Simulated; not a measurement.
# Ge13H20 at 8 levels of theory: results, times and hardware

Ge13H20 has 33 atoms, and is taken here as neutral and with spin multiplicity 1. A run at the RPA@PBE/def2-SVP level (516 basis functions) finished in 18 s, on one NVIDIA H100 GPU and 4 threads of an AMD EPYC 7R13 (Zen 3), building on an earlier run. Every run below took under a minute.

Neighbour distances: Ge–Ge 2.44 to 2.45 Å, Ge–H 1.56 Å. Single points, computed with an electronic-structure code. Settings: no search from other starts. Hardware for each run: one NVIDIA H100 GPU and 4 threads of an AMD EPYC 7R13 (Zen 3).

| Method | Basis | Energy (hartree) | Correlation energy (hartree) | HOMO–LUMO gap (eV) | Dipole (D) | Wall time | Notes |
| --- | --- | --- | --- | --- | --- | --- | --- |
| PBE-D4 | def2-TZVP (744 functions) | −27009.27737 | – | 4.57 | – | 8.5 s | density fitting; started from an earlier run |
| B97M-V | def2-TZVP (744 functions) | −27008.29505 | – | 4.88 | – | 14 s | density fitting; started from an earlier run |
| r²SCAN-D4 | def2-TZVP (744 functions) | −27013.25541 | – | 4.96 | 0.05 | 14 s | density fitting; started from an earlier run; also forces |
| HF | STO-3G (254 functions) | −26685.10521 | – | 15.59 | – | 8.0 s |  |
| PBE0-D4 | def2-TZVP (744 functions) | −27010.00231 | – | 6.19 | – | 13 s | density fitting; started from an earlier run |
| ωB97M-V | cc-pVTZ-DK (839 functions) | −27294.51901 | – | – | – | 20 s | density fitting |
| MP2 | def2-SVP (516 functions) | −26991.21181 | −3.01197 | – | – | 17 s | 117 frozen orbitals; started from an earlier run |
| RPA@PBE | def2-SVP (516 functions) | −26992.42631 | −4.50100 | – | – | 18 s | 117 frozen orbitals; started from an earlier run |

No ratio to PBE-D4/def2-TZVP is drawn for the higher levels, because of different settings or a start from an earlier run.

The RPA@PBE/def2-SVP run was launched with `dft run in.yaml --threads 4 --pin off --events-out ev --progress --plain --max-ram 66560MiB --backend cuda --devices 0, --max-vram 37GiB`.

Each time is the wall time of a single run on a shared host, where other jobs can slow it. Other jobs may have used the GPU too. The program was a development build of December 2026, and later builds may differ in speed. Results belong to these settings; their convergence is not shown here.
